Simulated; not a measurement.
# C3H10O4Si at 10 levels of theory: results, times and hardware

C3H10O4Si has 18 atoms, and is taken here as neutral and with spin multiplicity 1. A run at the CCSD(T)/def2-TZVPP level finished in 20 s, on one NVIDIA H100 GPU and 2 threads of an AMD EPYC 7R13 (Zen 3). Every run below took under a minute.

Neighbour distances: Si–O 1.64 to 1.65 Å, C–O 1.40 Å, O–H 0.96 Å, C–H 1.10 Å. Single points, run with an electronic-structure code. Settings: def2-TZVPP.

| Method | Energy (hartree) | Dipole (D) | Wall time | Hardware | Notes |
| --- | --- | --- | --- | --- | --- |
| LDA | −706.66207 | 0.33 | 1.2 s | 8 threads, AMD EPYC 9R45 (Zen 5) | also forces |
| PBE-D4 | −710.46637 | 0.32 | 1.5 s | 8 threads, AMD EPYC 9R45 (Zen 5) | also forces |
| B97M-V | −710.93007 | 0.33 | 4.6 s | 8 threads, AMD EPYC 9R45 (Zen 5) | also forces |
| r²SCAN-D4 | −710.85311 | 0.33 | 2.4 s | 8 threads, AMD EPYC 9R45 (Zen 5) | also forces |
| B3LYP-D4 | −711.14704 | 0.34 | 3.0 s | 8 threads, AMD EPYC 9R45 (Zen 5) | also forces |
| PBE0-D4 | −710.51413 | 0.34 | 3.1 s | 8 threads, AMD EPYC 9R45 (Zen 5) | also forces |
| ωB97M-V | −710.92494 | 0.34 | 5.9 s | 8 threads, AMD EPYC 9R45 (Zen 5) | also forces |
| B2PLYP | −710.67399 | – | 3.8 s | 8 threads, AMD EPYC 9R45 (Zen 5) |  |
| MP2 | −709.77617 | – | 3.0 s | 8 threads, AMD EPYC 9R45 (Zen 5) |  |
| CCSD(T) | −709.88411 | – | 20 s | 1 × NVIDIA H100 + 2 threads, AMD EPYC 7R13 (Zen 3) |  |

On like hardware and at like settings, r²SCAN-D4 took about 1.6 times as long as PBE-D4, and ωB97M-V about 3.9 times. No ratio to PBE-D4 is drawn for B2PLYP, MP2 or CCSD(T), since the runs differ in hardware or settings.

The MP2 run was launched with `dft run input.yaml --threads 8 --pin off --max-ram 18432MiB --backend cpu --events-out ev --progress --plain --runs-dir out`.

Times are wall-clock times, each measured once on a shared host, where other jobs can slow it. Other jobs may have used the GPU too. The times of the program are those of a development build of December 2026. Unless noted, its times include a search for a lower state from other starts. The results hold for the settings shown, and need not be converged.
